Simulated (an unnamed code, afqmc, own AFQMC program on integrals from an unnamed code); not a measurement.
# CH2Mn at 12 levels of theory: results, times and hardware

CH2Mn has 4 atoms, and is taken here with a charge of +1 and with spin multiplicity 5, which need not be its ground state. A run at the CCSD(T)/def2-QZVPP level (217 basis functions) needed 19 s in the unnamed code, on one NVIDIA H100 GPU and 1 thread of an AMD EPYC 7R13 (Zen 3).

Neighbour distances: Mn–C 2.01 Å, C–H 1.10 Å. Single points, computed with the unnamed code.

| Method | Basis | Energy (hartree) | Correlation energy (hartree) | Wall time | Hardware | Notes |
| --- | --- | --- | --- | --- | --- | --- |
| PBE | def2-SVP (55 functions) | −1189.48524 | – | 17 s | 1 thread, Arm Neoverse V1 | unrestricted |
| r²SCAN | def2-SVP (55 functions) | −1189.74383 | – | 11 s | 1 thread, Arm Neoverse V1 | unrestricted |
| HF | def2-SVP (55 functions) | −1188.40075 | – | 3.5 s | 1 thread, Arm Neoverse V1 | unrestricted |
| B3LYP | def2-SVP (55 functions) | −1189.80728 | – | 6.0 s | 1 thread, Arm Neoverse V1 | unrestricted |
| PBE0 | def2-SVP (55 functions) | −1189.52030 | – | 6.0 s | 1 thread, Arm Neoverse V1 | unrestricted |
| ωB97M-V | def2-SVP (55 functions) | −1189.68143 | – | 43 s | 1 thread, Arm Neoverse V1 | unrestricted |
| B2PLYP | def2-SVP (55 functions) | −1189.44863 | – | 8.5 s | 1 thread, Arm Neoverse V1 | 10 frozen orbitals; unrestricted |
| RPA@PBE | def2-SVP (55 functions) | −1188.72854 | −0.41485 | 17 s | 1 thread, Arm Neoverse V1 | 10 frozen orbitals; unrestricted |
| SC-NEVPT2(12,11) | def2-SVP (55 functions) | −1188.57830 | – | 64 s | 1 thread, Arm Neoverse V1 | frozen core; restricted open-shell |
| CCSD(T) | def2-SVP (55 functions) | −1188.61773 | −0.21698 | 18 s | 1 thread, Arm Neoverse V1 | 10 frozen orbitals; unrestricted |
| CCSD(T) | def2-QZVPP (217 functions) | −1188.92782 | −0.30668 | 19 s | 1 × NVIDIA H100 + 1 thread, AMD EPYC 7R13 (Zen 3) | 10 frozen orbitals; unrestricted |
| CCSDT(Q) | def2-SVP (55 functions) | −1188.62098 | −0.22023 | 3.2 min | 1 thread, Arm Neoverse V1 | 10 frozen orbitals; unrestricted |

No ratio to PBE/def2-SVP is drawn for the higher levels, because of different hardware or settings or searches for a lower state. ⟨S²⟩ of the unrestricted determinant reaches 7.14, against 6.00 for a pure spin state. CCSDT(Q)/def2-SVP lies 3.25 millihartree below CCSD(T)/def2-SVP. The T1 diagnostic reaches 0.047, so coupled cluster is less dependable here than usual.

The geometry is the same as above. Single point, run with afqmc (an in-house AFQMC program). Settings: def2-SVP (55 functions); unrestricted; 12 correlated electrons; integrals made beforehand. AFQMC/HF (phaseless, with the HF trial state; statistical error 0.76 millihartree) result: energy −1188.63035 hartree.

The CCSD(T)/def2-QZVPP run was launched with `dft run in.yaml --threads 1 --pin off --events-out ev --progress --plain --max-ram 16896MiB --backend cuda --devices 0, --max-vram 18GiB`.

Each time is the wall time of a single run on a host shared with other jobs, which makes it rough. Other jobs may have used the GPU too. The times of the unnamed code are those of a development build of December 2026. Unless noted, its times include a search for a lower state from other starts. Results belong to these settings; their convergence is not shown here.
